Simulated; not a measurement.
What PBE and CCSD(T) cost for GeH5Cl

GeH5Cl (SMILES Cl.[GeH4]) has 7 atoms, and is taken here as neutral and with spin multiplicity 1. A run at the CCSD(T)/def2-TZVPPD level (190 basis functions) took 67 s, on 2 threads of an Arm Neoverse V1. Every run below took under five minutes.

Neighbour distances: Ge–H 1.53 to 1.54 Å, Cl–H 1.28 Å. No bond of normal length joins HCl and GeH4, which come within 2.06 Å. Single points, computed with an electronic-structure code. Each one ran with 2 threads of an Arm Neoverse V1.

Method     Basis                        Energy (hartree)  Correlation energy (hartree)  HOMO–LUMO gap (eV)  Wall time  Notes
BLYP-D4    def2-TZVPPD (190 functions)  −2540.25446       –                             –                   2.7 s
PBE-D4     def2-TZVPPD (190 functions)  −2539.69205       –                             –                   2.2 s
B97M-V     def2-TZVPPD (190 functions)  −2539.70479       –                             –                   10 s
r²SCAN-D4  def2-TZVPPD (190 functions)  −2540.16390       –                             –                   4.3 s
HF         STO-3G (32 functions)        −2509.20799       –                             –                   0.15 s
HSE06-D4   def2-TZVPPD (190 functions)  −2539.78135       –                             –                   3.6 s
PBE0-D4    def2-TZVPPD (190 functions)  −2539.78978       –                             9.05                3.0 s
ωB97M-V    def2-TZVPPD (190 functions)  −2540.04503       –                             –                   11 s
B2PLYP     def2-TZVPPD (190 functions)  −2539.70303       –                             –                   5.5 s      14 frozen orbitals
MP2        def2-QZVPPD (339 functions)  −2538.60365       −0.77096                      –                   18 s       14 frozen orbitals
CCSD(T)    def2-TZVPPD (190 functions)  −2538.32475       −0.54666                      –                   67 s       14 frozen orbitals

With matching settings and hardware, ωB97M-V/def2-TZVPPD took about 4.9 times as long as PBE-D4/def2-TZVPPD, B2PLYP/def2-TZVPPD about 2.6 times and CCSD(T)/def2-TZVPPD about 31 times. No ratio to PBE-D4/def2-TZVPPD is drawn for MP2/def2-QZVPPD, since the runs differ in settings.

The CCSD(T)/def2-TZVPPD run was launched with:
    dft run in.yaml --threads 2 --pin off --events-out ev --progress --plain --max-ram 5222MiB

Times are wall-clock times, each measured once on a shared host, where other jobs can slow it. The times of the program are those of a development build of December 2026. Unless noted, its times include a search for a lower state from other starts. Results belong to these settings; their convergence is not shown here.
